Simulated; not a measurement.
# The cost of calculations on CH4GeN

CH4GeN has 7 atoms, and is taken here with a charge of −1 and with spin multiplicity 1. A run at the CCSD(T)/def2-TZVPPD level (196 basis functions) finished in 76 s, on 2 threads of an Arm Neoverse V2. Every run below took under five minutes.

Neighbour distances: Ge–C 1.71 Å, N–H 1.02 to 1.03 Å, C–H 1.08 Å. No bond of normal length joins NH3 and CHGe, which come within 2.37 Å. Single points, computed with an electronic-structure code. Settings: def2-TZVPPD (196 functions). Hardware for each run: 2 threads of an Arm Neoverse V2.

| Method | Energy (hartree) | Correlation energy (hartree) | HOMO–LUMO gap (eV) | Wall time | Notes |
| --- | --- | --- | --- | --- | --- |
| PBE-D4 | −2171.83601 | – | – | 1.8 s |  |
| r²SCAN-D4 | −2172.19800 | – | – | 3.8 s |  |
| B3LYP-D4 | −2172.32661 | – | – | 3.0 s |  |
| PBE0-D4 | −2171.88573 | – | 4.48 | 2.8 s |  |
| ωB97M-V | −2172.10028 | – | – | 9.5 s |  |
| CCSD(T) | −2170.67995 | −0.71221 | – | 76 s | 11 frozen orbitals |

At the same numerical settings on the same kind of machine, r²SCAN-D4 took about 2.1 times as long as PBE-D4, ωB97M-V about 5.3 times and CCSD(T) about 42 times.

The CCSD(T) run was launched with `dft run in.yaml --threads 2 --pin off --events-out ev --progress --plain --max-ram 4352MiB`.

Times are wall-clock times, each measured once on a host shared with other jobs, which makes it rough. The program was a development build of December 2026, and later builds may differ in speed. Unless noted, its times include a search for a lower state from other starts. The results hold for the settings shown, and need not be converged.
